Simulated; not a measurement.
# What LDA and CCSD(T) cost for CH4ClGaO

CH4ClGaO (SMILES [OH][GaH][CH2]Cl) has 8 atoms, and is taken here as neutral and with spin multiplicity 1. A run at the CCSD(T)/def2-TZVPP level (208 basis functions) needed 49 s, on 4 threads of an Intel Xeon Platinum 8175M (Skylake). Every run below took under a minute.

Neighbour distances include: Ga–O 1.79 Å, Ga–C 1.98 Å, C–Cl 1.80 Å, Ga–H 1.55 Å. Single points, computed with an electronic-structure code. Each run used 4 threads of an Intel Xeon Platinum 8175M (Skylake).

| Method | Basis | Energy (hartree) | Correlation energy (hartree) | HOMO–LUMO gap (eV) | Dipole (D) | Wall time | Notes |
| --- | --- | --- | --- | --- | --- | --- | --- |
| LDA | def2-TZVPP (208 functions) | −2495.44119 | – | 4.44 | – | 1.1 s |  |
| revPBE-D4 | def2-TZVPP (208 functions) | −2500.63200 | – | 4.63 | – | 1.6 s |  |
| B97M-V | def2-TZVPP (208 functions) | −2500.36475 | – | 5.02 | – | 6.5 s |  |
| r²SCAN-D4 | def2-TZVPP (208 functions) | −2500.77615 | – | 5.10 | 2.26 | 3.6 s | also forces |
| HSE06-D4 | def2-TZVPP (208 functions) | −2500.33263 | – | 5.92 | – | 2.9 s |  |
| PBE0-D4 | def2-TZVPP (208 functions) | −2500.34699 | – | 6.69 | – | 2.5 s |  |
| ωB97X-V | def2-TZVPP (208 functions) | −2500.59463 | – | 11.00 | – | 6.0 s |  |
| B2PLYP | def2-TZVPP (208 functions) | −2500.29701 | – | – | – | 4.1 s | 16 frozen orbitals |
| MP2 | def2-QZVPP (393 functions) | −2499.08538 | −1.13564 | – | – | 15 s | 16 frozen orbitals |
| RPA@PBE | def2-TZVPP (208 functions) | −2499.15310 | −1.32840 | – | – | 4.2 s | 16 frozen orbitals |
| CCSD(T) | def2-TZVPP (208 functions) | −2498.78849 | −0.89777 | – | – | 49 s | 16 frozen orbitals |

With matching settings and hardware, B2PLYP/def2-TZVPP took about 3.7 times as long as LDA/def2-TZVPP, RPA@PBE/def2-TZVPP about 3.8 times and CCSD(T)/def2-TZVPP about 45 times. No ratio to LDA/def2-TZVPP is drawn for r²SCAN-D4/def2-TZVPP or MP2/def2-QZVPP, since the runs differ in settings.

The CCSD(T)/def2-TZVPP run was launched with `dft run in.yaml --threads 4 --pin off --events-out ev --progress --plain --max-ram 10444MiB`.

Each time is the wall time of a single run on a shared host, where other jobs can slow it. The program was a development build of December 2026, and later builds may differ in speed. Unless noted, its times include a search for a lower state from other starts. The results hold for the settings shown, and need not be converged.
